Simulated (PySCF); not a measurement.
# What PBE and B3LYP cost for C2H4BCl3

C2H4BCl3 (SMILES ClCCB(Cl)Cl) has 10 atoms, and is taken here as neutral and with spin multiplicity 1. An NMR calculation at the B3LYP/pcSseg-2 level (293 basis functions) needed 43 s in PySCF, on 1 thread of an Arm Neoverse V1. Every run below took under five minutes.

Neighbour distances include: C–Cl 1.79 Å, B–Cl 1.75 Å, C–C 1.51 Å, B–C 1.56 Å. NMR calculations, computed with PySCF 2.14.0 (with in-house routines). Settings: pcSseg-2 (293 functions); density fitting.

| Method | Mean C shielding (ppm) | Mean H shielding (ppm) | HOMO–LUMO gap (eV) | Wall time | Hardware |
| --- | --- | --- | --- | --- | --- |
| KT3 | 138.1 | 28.43 | 4.78 | 53 s | 1 thread, Arm Neoverse V1 |
| PBE | 134.6 | 28.24 | 4.58 | 49 s | 1 thread, Arm Neoverse V1 |
| B3LYP | 135.5 | 28.54 | 6.49 | 43 s | 1 thread, Arm Neoverse V1 |
| PBE0 | 141.8 | 28.41 | 6.94 | 78 s | 1 thread, Arm Neoverse N1 |

At the same numerical settings on the same kind of machine, B3LYP took about 0.86 times as long as PBE. A ratio under one can come from fewer iterations or a quieter host. No ratio to PBE is drawn for PBE0, since the runs differ in hardware.

Times are wall-clock times, each measured once on a host shared with other jobs, which makes it rough. Results belong to these settings; their convergence is not shown here.
